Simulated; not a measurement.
# Timings for La36O55: PBE, HSE06 and more

The system is a supercell of composition La36O55. A run at the HSE06 level (91 atoms, 1×1×1 k mesh) finished in 21 s, on one NVIDIA H100 GPU and 4 threads of an AMD EPYC 7R13 (Zen 3), building on an earlier run. Every run below took under a minute.

Cell: 91 atoms, edges of 11.822, 11.822 and 12.376 Å, angles of 90°, 90° and 120°, 16.46 Å³ per atom. Single points with forces, run with an electronic-structure code. Settings: a 1×1×1 k mesh; no spin polarisation. Each one ran with one NVIDIA H100 GPU and 4 threads of an AMD EPYC 7R13 (Zen 3).
- PBE (plane waves to 420 eV with PAW (an earlier set); started from an earlier run): 2.0 s; gap 3.81 eV, largest force 0.009 eV/Å
- r²SCAN (plane waves to 500 eV with PAW (an earlier set)): 3.5 s; gap 4.19 eV, largest force 0.280 eV/Å
- HSE06 (plane waves to 420 eV with PAW (an earlier set); started from an earlier run; also populations and analysis of states): 21 s; gap 5.25 eV, largest force 0.872 eV/Å

No ratio to PBE is drawn for r²SCAN or HSE06, since the runs differ in settings. The gap is 1.44 eV wider with HSE06 than with PBE.

Times are wall-clock times, each measured once on a host shared with other jobs, which makes it rough. Other jobs may have used the GPU too. The times of the program are those of a development build of December 2026. Gaps lie between the cell's highest filled and lowest empty level on the k mesh. Results belong to these settings; their convergence is not shown here.
